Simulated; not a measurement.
TaTlO3: results and run times by method

The system is a crystal of composition TaTlO3. A relaxation of cell and atoms at the r²SCAN level (20 atoms, 6×6×6 k mesh) finished in 7.2 min, on 1 thread of an Arm Neoverse V1. Every run below took under ten minutes.

Starting cell: 20 atoms, space group Fd-3m, edges of 7.606 Å, angles of 60°, 15.56 Å³ per atom. Relaxations of cell and atoms, run with an electronic-structure code. Settings: a 6×6×6 k mesh; no spin polarisation. Hardware for each run: 1 thread of an Arm Neoverse V1.

Method      Basis        Relaxed volume (Å³/atom)  Gap (eV)  Wall time
PBE-D3(BJ)  PAW, 420 eV  15.32                     0.41      4.3 min
r²SCAN      PAW, 500 eV  15.15                     0.57      7.2 min

No ratio is drawn from the two times, since the runs differ in settings.

The r²SCAN run was launched with:
    dft run input.yaml --threads 1 --pin off --max-ram 2560MiB --backend cpu --events-out ev --progress --plain --runs-dir out

Each time is the wall time of a single run on a host shared with other jobs, which makes it rough. The times of the program are those of a development build of December 2026. Gaps are read on the k mesh, which can miss the band edges. The results hold for the settings shown, and need not be converged.
